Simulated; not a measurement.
# InSi2H7O3: results and run times by method

InSi2H7O3 (SMILES [OH2+][In-2]=[O+][SiH2]O[SiH3]) has 13 atoms, and is taken here as neutral and with spin multiplicity 1. A run at the CCSD(T)/def2-SVP level (139 basis functions) needed 42 s, on 2 threads of an Arm Neoverse V2. Every run below took under a minute.

Neighbour distances: In–O 2.12 to 2.51 Å, Si–O 1.60 to 1.72 Å, Si–H 1.49 to 1.50 Å, O–H 0.96 to 0.99 Å. Single points, computed with an electronic-structure code. Settings: core potential. Each run used 2 threads of an Arm Neoverse V2.

| Method | Basis | Energy (hartree) | Correlation energy (hartree) | Wall time | Notes |
| --- | --- | --- | --- | --- | --- |
| MP2 | def2-TZVPP (325 functions) | −997.33508 | −1.25811 | 14 s | 17 frozen orbitals |
| CCSD(T) | def2-SVP (139 functions) | −996.48650 | −0.91761 | 42 s | 17 frozen orbitals |

No cost ratio is given, since the runs differ in settings.

Another geometry was used too. Neighbour distances: In–O 2.43 to 2.55 Å, Si–O 1.56 to 1.71 Å, Si–H 1.46 to 1.47 Å, O–H 0.96 to 0.99 Å. Single point, run with an electronic-structure code. Settings: def2-SVP (139 functions); no search from other starts; core potential. r²SCAN-D4 took 6.6 s on 2 threads of an Arm Neoverse N1. Result: energy −998.70782 hartree, HOMO–LUMO gap 4.73 eV.

The CCSD(T)/def2-SVP run was launched with `dft run input.yaml --threads 2 --pin off --max-ram 6090MiB --events-out events.jsonl --progress --plain --runs-dir runs`.

Each time is the wall time of a single run on a host shared with other jobs, which makes it rough. The program was a development build of December 2026, and later builds may differ in speed. Unless noted, its times include a search for a lower state from other starts. The results hold for the settings shown, and need not be converged.
